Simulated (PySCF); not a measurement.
# The cost of calculations on B5H8Cl

B5H8Cl has 14 atoms, and is taken here as neutral and with spin multiplicity 1. An NMR calculation at the PBE0/pcSseg-1 level (149 basis functions) finished in 14 s in PySCF, on 1 thread of an Arm Neoverse V1. Every run below took under a minute.

Neighbour distances: B–Cl 1.75 Å, B–B 1.62 to 1.90 Å, B–H 1.17 to 1.32 Å. NMR calculation, run with PySCF 2.14.0 (with in-house routines). Settings: pcSseg-1 (149 functions); density fitting; continuum solvent, chloroform. PBE0 took 14 s on 1 thread of an Arm Neoverse V1. Result: mean H shielding 29.26 ppm, HOMO–LUMO gap 6.48 eV.

Neighbour distances: B–Cl 1.75 Å, B–B 1.62 to 1.90 Å, B–H 1.17 to 1.32 Å. NMR calculation, run with PySCF 2.14.0 (with in-house routines). Settings: pcSseg-1 (149 functions); density fitting; continuum solvent, chloroform. BP86 took 12 s on 1 thread of an Arm Neoverse V1. Result: mean H shielding 29.08 ppm, HOMO–LUMO gap 4.48 eV.

Times are wall-clock times, each measured once on a host shared with other jobs, which makes it rough. Results belong to these settings; their convergence is not shown here.
